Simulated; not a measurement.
# Zn4SeO3 at 2 levels of theory: results, times and hardware

The system is a crystal of composition Zn4SeO3. A run at the r²SCAN level (8 atoms, 10×10×10 k mesh) took 3.1 min, on 1 thread of an Intel Xeon at 2.5 GHz (Skylake/Cascade Lake).

Cell: 8 atoms, space group I-42m, edges of 5.914 Å, angles of 130.7°, 130.7° and 72.3°, 14.53 Å³ per atom. Single points with forces and stress, computed with an electronic-structure code. Settings: a 10×10×10 k mesh; no spin polarisation. Hardware for each run: 1 thread of an Intel Xeon at 2.5 GHz (Skylake/Cascade Lake).

| Method | Basis | Gap (eV) | Pressure (GPa) | Largest force (eV/Å) | Wall time | Notes |
| --- | --- | --- | --- | --- | --- | --- |
| PBE | PAW, 420 eV | 0.48 | 0.0 | 0.000 | 11 min | also bands on a path, DOS, Bader charges, populations and fields on a grid |
| r²SCAN | PAW, 500 eV | 0.94 | −4.5 | 0.033 | 3.1 min |  |

No ratio is drawn from the two times, since the runs differ in settings.

The r²SCAN run was launched with `dft run input.yaml --threads 1 --pin off --max-ram 2560MiB --backend cpu --events-out ev --progress --plain --runs-dir out`.

Each time is the wall time of a single run on a host shared with other jobs, which makes it rough. The program was a development build of December 2026, and later builds may differ in speed. Gaps are read on the k mesh, which can miss the band edges. Results belong to these settings; their convergence is not shown here.
